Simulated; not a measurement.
CH2OSn at 2 levels of theory: results, times and hardware

CH2OSn (SMILES [CH]1=[SnH][O]1) has 5 atoms, and is taken here as neutral and with spin multiplicity 1. A run at the r²SCAN-D4/def2-SVP level (64 basis functions) finished in 1.5 s, on 1 thread of an Arm Neoverse V1. Every run below took under ten seconds.

Neighbour distances include: Sn–O 2.43 Å, Sn–C 2.21 Å, C–O 1.23 Å, Sn–H 1.82 Å. Single points, run with an electronic-structure code. Hardware for each run: 1 thread of an Arm Neoverse V1.

Method     Basis                    Energy (hartree)  Wall time  Notes
r²SCAN-D4  def2-SVP (64 functions)  −328.69864        1.5 s      no search from other starts; core potential
HF         STO-3G (39 functions)    −6075.59463       0.42 s

No cost ratio is given, since the runs differ in settings.

The r²SCAN-D4/def2-SVP run was launched with:
    dft run input.yaml --threads 1 --pin off --max-ram 2610MiB --events-out events.jsonl --progress --plain --runs-dir runs

Each time is the wall time of a single run on a shared host, where other jobs can slow it. The times of the program are those of a development build of December 2026. Unless noted, its times include a search for a lower state from other starts. Results belong to these settings; their convergence is not shown here.
